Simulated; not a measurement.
# The cost of calculations on MgLa

The system is a crystal of composition MgLa. A relaxation of cell and atoms at the r²SCAN level (4 atoms, 6×8×6 k mesh) took 54 s, on 8 threads of an Arm Neoverse V1. Every run below took under a minute.

Starting cell: 4 atoms, space group Pmma, edges of 5.634, 3.814 and 5.808 Å, angles of 90°, 31.20 Å³ per atom. Relaxations of cell and atoms, run with an electronic-structure code. Settings: a 6×8×6 k mesh; no spin polarisation.
- PBE (plane waves to 420 eV with PAW): 18 s on 8 threads of an Arm Neoverse V1; relaxed volume 31.21 Å³/atom, no gap
- PBEsol (plane waves to 420 eV with PAW): 18 s on 8 threads of an Arm Neoverse V2; relaxed volume 29.89 Å³/atom, no gap
- r²SCAN (plane waves to 500 eV with PAW): 54 s on 8 threads of an Arm Neoverse V1; relaxed volume 31.49 Å³/atom, no gap

No ratio to PBE is drawn for r²SCAN, since the runs differ in settings.

The r²SCAN run was launched with `dft run input.yaml --threads 8 --pin off --max-ram 14336MiB --backend cpu --events-out ev --progress --plain --runs-dir out`.

Times are wall-clock times, each measured once on a shared host, where other jobs can slow it. The program was a development build of December 2026, and later builds may differ in speed. The results hold for the settings shown, and need not be converged.
